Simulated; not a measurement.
# The cost of calculations on C3H12GeOSi

C3H12GeOSi has 18 atoms, and is taken here as neutral and with spin multiplicity 1. A run at the CCSD(T)/def2-TZVPP level finished in 5.4 min, on 8 threads of an Intel Xeon 6975P-C (Granite Rapids). Every run below took under ten minutes.

Neighbour distances include: Ge–O 1.80 Å, Ge–C 1.94 to 1.95 Å, Si–O 1.65 Å, Si–H 1.49 to 1.50 Å. Single points, run with an electronic-structure code. Settings: def2-TZVPP. Each run used 8 threads of an Intel Xeon 6975P-C (Granite Rapids).

| Method | Energy (hartree) | Dipole (D) | Wall time | Notes |
| --- | --- | --- | --- | --- |
| LDA | −2557.39839 | 2.04 | 1.4 s | also forces |
| PBE-D4 | −2562.72078 | 2.03 | 1.8 s | also forces |
| B97M-V | −2562.96120 | 2.15 | 5.6 s | also forces |
| r²SCAN-D4 | −2563.29607 | 2.06 | 2.8 s | also forces |
| B3LYP-D4 | −2563.54531 | 2.01 | 3.8 s | also forces |
| PBE0-D4 | −2562.83328 | 2.03 | 3.8 s | also forces |
| ωB97M-V | −2563.19684 | 2.03 | 7.3 s | also forces |
| B2PLYP | −2562.78543 | – | 4.6 s |  |
| MP2 | −2561.10512 | – | 3.7 s |  |
| CCSD(T) | −2561.21070 | – | 5.4 min |  |

At the same numerical settings on the same kind of machine, r²SCAN-D4 took about 1.6 times as long as PBE-D4, and ωB97M-V about 4.1 times. No ratio to PBE-D4 is drawn for B2PLYP, MP2 or CCSD(T), since the runs differ in settings.

The CCSD(T) run was launched with `dft run input.yaml --threads 8 --pin off --max-ram 18432MiB --backend cpu --events-out ev --progress --plain --runs-dir out`.

Each time is the wall time of a single run on a shared host, where other jobs can slow it. The program was a development build of December 2026, and later builds may differ in speed. Unless noted, its times include a search for a lower state from other starts. Results belong to these settings; their convergence is not shown here.
